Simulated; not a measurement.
# What HF and r²SCAN cost for C5H6F2S

C5H6F2S (SMILES CC1(F)CC(=S)C1F) has 14 atoms, and is taken here as neutral and with spin multiplicity 1. A run at the r²SCAN-D4/def2-SVP level (146 basis functions) finished in 2.4 s, on 4 threads of an Arm Neoverse V2. Every run below took under ten seconds.

Neighbour distances: C–S 1.60 Å, C–F 1.36 to 1.37 Å, C–C 1.50 to 1.56 Å, C–H 1.09 to 1.10 Å. Single points, run with an electronic-structure code. Hardware for each run: 4 threads of an Arm Neoverse V2.
- r²SCAN-D4 (def2-SVP, 146 functions; no search from other starts): 2.4 s; energy −791.31712 hartree
- HF (STO-3G, 50 functions): 0.20 s; energy −779.72219 hartree

No ratio is drawn from the two times, since the runs differ in settings.

The r²SCAN-D4/def2-SVP run was launched with `dft run input.yaml --threads 4 --pin off --max-ram 7830MiB --events-out events.jsonl --progress --plain --runs-dir runs`.

Times are wall-clock times, each measured once on a shared host, where other jobs can slow it. The program was a development build of December 2026, and later builds may differ in speed. Unless noted, its times include a search for a lower state from other starts. Results belong to these settings; their convergence is not shown here.
